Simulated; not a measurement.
# Timings for CH8N2Sn: BLYP, CCSD(T) and more

CH8N2Sn (SMILES N[CH2][SnH2][NH2]) has 12 atoms, and is taken here as neutral and with spin multiplicity 1. A run at the CCSD(T)/def2-TZVPP level (255 basis functions) needed 4.4 min, on 4 threads of an Arm Neoverse V2. Every run below took under five minutes.

Neighbour distances include: Sn–N 2.03 Å, Sn–C 2.16 Å, C–N 1.46 Å, Sn–H 1.71 Å. Single points, computed with an electronic-structure code. Settings: core potential. Each run used 4 threads of an Arm Neoverse V2.

| Method | Basis | Energy (hartree) | Correlation energy (hartree) | HOMO–LUMO gap (eV) | Dipole (D) | Wall time | Notes |
| --- | --- | --- | --- | --- | --- | --- | --- |
| BLYP-D4 | def2-TZVPP (255 functions) | −366.65606 | – | 4.60 | – | 2.4 s |  |
| revPBE-D4 | def2-TZVPP (255 functions) | −366.78414 | – | 4.72 | – | 2.2 s |  |
| B97M-V | def2-TZVPP (255 functions) | −366.74680 | – | 5.21 | – | 11 s |  |
| r²SCAN-D4 | def2-TZVPP (255 functions) | −366.75520 | – | 5.39 | 2.50 | 5.0 s | also forces |
| CAM-B3LYP-D4 | def2-TZVPP (255 functions) | −366.68009 | – | 8.96 | – | 3.6 s |  |
| HSE06-D4 | def2-TZVPP (255 functions) | −366.58405 | – | 6.04 | – | 3.6 s |  |
| PBE0-D4 | def2-TZVPP (255 functions) | −366.59491 | – | 6.80 | – | 3.3 s |  |
| PBE-QIDH | def2-TZVPP (255 functions) | −366.37397 | – | – | – | 6.0 s | 7 frozen orbitals |
| MP2 | def2-QZVPP (493 functions) | −366.02332 | −1.20519 | – | – | 24 s | 7 frozen orbitals |
| RPA@PBE | def2-TZVPP (255 functions) | −366.24670 | −1.49049 | – | – | 8.0 s | 7 frozen orbitals |
| CCSD(T) | def2-TZVPP (255 functions) | −365.82244 | −1.01407 | – | – | 4.4 min | 7 frozen orbitals |

On like hardware and at like settings, PBE-QIDH/def2-TZVPP took about 2.5 times as long as BLYP-D4/def2-TZVPP, RPA@PBE/def2-TZVPP about 3.3 times and CCSD(T)/def2-TZVPP about 110 times. No ratio to BLYP-D4/def2-TZVPP is drawn for r²SCAN-D4/def2-TZVPP or MP2/def2-QZVPP, since the runs differ in settings.

The CCSD(T)/def2-TZVPP run was launched with `dft run in.yaml --threads 4 --pin off --events-out ev --progress --plain --max-ram 10444MiB`.

Times are wall-clock times, each measured once on a host shared with other jobs, which makes it rough. The program was a development build of December 2026, and later builds may differ in speed. Unless noted, its times include a search for a lower state from other starts. Results belong to these settings; their convergence is not shown here.
